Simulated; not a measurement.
# C10H14Br2FeO4: results and run times by method

C10H14Br2FeO4 has 31 atoms, and is taken here with a charge of −1 and with spin multiplicity 6, which need not be its ground state. A run at the RPA@PBE/def2-SVP level (361 basis functions) took 7.0 s, on one NVIDIA H100 GPU and 2 threads of an AMD EPYC 7R13 (Zen 3), building on an earlier run. Every run below took under ten seconds.

Neighbour distances include: Fe–Br 2.52 to 2.53 Å, Fe–O 2.06 Å, C–O 1.27 Å, C–C 1.42 to 1.52 Å. Single points, run with an electronic-structure code. Settings: unrestricted; no search from other starts. Each run used one NVIDIA H100 GPU and 2 threads of an AMD EPYC 7R13 (Zen 3).
- PBE-D4 (def2-SVP, 361 functions; started from an earlier run): 4.7 s; energy −7099.61728 hartree
- r²SCAN-D4 (def2-TZVP, 659 functions; density fitting; started from an earlier run): 7.5 s; energy −7102.59143 hartree
- HF (STO-3G, 138 functions): 2.0 s; energy −7016.21187 hartree
- PBE0-D4 (def2-SVP, 361 functions; started from an earlier run): 5.5 s; energy −7099.83699 hartree
- MP2 (def2-SVP, 361 functions; 37 frozen orbitals; started from an earlier run): 4.6 s; energy −7095.33486 hartree, correlation energy −2.80547 hartree
- RPA@PBE (def2-SVP, 361 functions; 37 frozen orbitals; started from an earlier run): 7.0 s; energy −7096.68474 hartree, correlation energy −4.47238 hartree

No ratio to PBE-D4/def2-SVP is drawn for the higher levels, because of different settings or a start from an earlier run.

The RPA@PBE/def2-SVP run was launched with `dft run in.yaml --threads 2 --pin off --events-out ev --progress --plain --max-ram 22528MiB --backend cuda --devices 0, --max-vram 18GiB`.

Times are wall-clock times, each measured once on a shared host, where other jobs can slow it. Other jobs may have used the GPU too. The program was a development build of December 2026, and later builds may differ in speed. Results belong to these settings; their convergence is not shown here.
